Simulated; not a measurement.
# The cost of calculations on C6H6FS

C6H6FS (SMILES Cc1c[s+]cc(F)c1) has 14 atoms, and is taken here with a charge of +1 and with spin multiplicity 1. A run at the CCSD(T)/def2-SVP level (146 basis functions) took 34 s, on 4 threads of an Arm Neoverse V1.

Neighbour distances: C–S 1.68 to 1.69 Å, C–F 1.31 Å, C–C 1.39 to 1.50 Å, C–H 1.10 Å. Single points, run with an electronic-structure code. Each one ran with 4 threads of an Arm Neoverse V1.
- MP2 (def2-TZVPP, 343 functions; 12 frozen orbitals): 12 s; energy −728.90810 hartree, correlation energy −1.36249 hartree
- CCSD(T) (def2-SVP, 146 functions; 12 frozen orbitals): 34 s; energy −728.21301 hartree, correlation energy −1.19197 hartree

No cost ratio is given, since the runs differ in settings.

Another geometry was used too. Neighbour distances: C–S 1.68 to 1.69 Å, C–F 1.32 Å, C–C 1.38 to 1.49 Å, C–H 1.08 to 1.09 Å. Single point, computed with an electronic-structure code. Settings: def2-SVP (146 functions); no search from other starts. r²SCAN-D4 took 2.4 s on 4 threads of an Arm Neoverse V1. Result: energy −729.43057 hartree.

The CCSD(T)/def2-SVP run was launched with `dft run input.yaml --threads 4 --pin off --max-ram 7830MiB --events-out events.jsonl --progress --plain --runs-dir runs`.

Each time is the wall time of a single run on a host shared with other jobs, which makes it rough. The program was a development build of December 2026, and later builds may differ in speed. Unless noted, its times include a search for a lower state from other starts. The results hold for the settings shown, and need not be converged.
